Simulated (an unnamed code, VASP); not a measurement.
Timings for CsSbF6: PBE and HSE06

The system is a crystal of composition CsSbF6. A run at the HSE06 level (8 atoms, 2×2×2 k mesh) needed 7.8 min in VASP, with 1 MPI rank on an AMD EPYC 9R14 (Zen 4).

Starting cell: 8 atoms, space group R-3, edges of 5.475 Å, angles of 96.3°, 20.12 Å³ per atom. Relaxation of cell and atoms, computed with the unnamed code. Settings: plane waves to 420 eV with PAW; a 6×6×6 k mesh; no spin polarisation; PBE. Result: relaxed volume 20.31 Å³/atom, gap 5.08 eV.

Another cell: 8 atoms, space group R-3, edges of 5.410 Å, angles of 95.7°, 19.48 Å³ per atom. Single point with forces, stress and fields on a grid, run with VASP 6.6.1. Settings: plane waves to 520 eV with PAW (Cs_sv, F, Sb); a 2×2×2 k mesh; no spin polarisation. HSE06 took 7.8 min with 1 MPI rank on an AMD EPYC 9R14 (Zen 4). Result: gap 7.59 eV, pressure −1.4 GPa, largest force 0.357 eV/Å.

The time of HSE06 includes a first step with PBE, which took 16 s.

Each step of the HSE06 run was launched with:
    mpirun -np 1 vasp_std > vasp.out

Times are wall-clock times, each measured once on a host shared with other jobs, which makes it rough. Gaps are read on the k mesh, which can miss the band edges. The results hold for the settings shown, and need not be converged.
